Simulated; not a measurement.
# The cost of calculations on SiN2H3F

SiN2H3F has 7 atoms, and is taken here with a charge of +1 and with spin multiplicity 2. A run at the r²SCAN-D4/def2-SVP level (75 basis functions) needed 1.8 s, on 1 thread of an Intel Xeon 6975P-C (Granite Rapids). Every run below took under ten seconds.

Neighbour distances: Si–N 1.64 Å, N–N 1.28 Å, F–H 0.94 Å, N–H 1.02 Å. No bond of normal length joins HF and SiN2H2, which come within 2.86 Å. Single points, computed with an electronic-structure code. Settings: unrestricted. Each run used 1 thread of an Intel Xeon 6975P-C (Granite Rapids).

| Method | Basis | Energy (hartree) | Wall time | Notes |
| --- | --- | --- | --- | --- |
| r²SCAN-D4 | def2-SVP (75 functions) | −499.92137 | 1.8 s | no search from other starts |
| HF | STO-3G (27 functions) | −492.58686 | 0.20 s |  |

No ratio is drawn from the two times, since the runs differ in settings.

The r²SCAN-D4/def2-SVP run was launched with `dft run input.yaml --threads 1 --pin off --max-ram 2610MiB --events-out events.jsonl --progress --plain --runs-dir runs`.

Each time is the wall time of a single run on a host shared with other jobs, which makes it rough. The program was a development build of December 2026, and later builds may differ in speed. Unless noted, its times include a search for a lower state from other starts. Results belong to these settings; their convergence is not shown here.
